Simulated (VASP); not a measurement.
# SbH3 at 3 levels of theory: results, times and hardware

The system is SbH3 in a periodic box. A run at the HSE06 level (4 atoms, 1×1×1 k mesh) finished in 18 min in VASP, with 1 MPI rank on an Intel Xeon Platinum 8488C (Sapphire Rapids).

Cell: 4 atoms, edges of 11.000, 12.000 and 11.000 Å, angles of 90°. Single points with forces and stress, computed with VASP 6.6.1. Settings: a 1×1×1 k mesh; no spin polarisation. Hardware for each run: 1 MPI rank on an Intel Xeon Platinum 8488C (Sapphire Rapids).

| Method | Basis | Gap (eV) | Largest force (eV/Å) | Wall time | Notes |
| --- | --- | --- | --- | --- | --- |
| PBE | PAW (H, Sb), 520 eV | 5.46 | 0.670 | 2.0 min |  |
| HSE06 | PAW (H_h, Sb), 900 eV | 6.40 | 0.022 | 18 min | PRECFOCK = Fast |
| r²SCAN0 | PAW (H, Sb), 520 eV | 7.48 | 0.242 | 6.4 min | PRECFOCK = Fast; also fields on a grid |

No ratio to PBE is drawn for HSE06 or r²SCAN0, since the runs differ in settings. The gap is 2.02 eV wider with r²SCAN0 than with PBE. The times of HSE06 and r²SCAN0 include a first step with PBE, which took 2.9 min and 78 s.

Each step of the HSE06 run was launched with `mpirun -np 1 vasp_gam > vasp.out`.

Each time is the wall time of a single run on a host shared with other jobs, which makes it rough. Gaps lie between the cell's highest filled and lowest empty level on the k mesh. The results hold for the settings shown, and need not be converged.
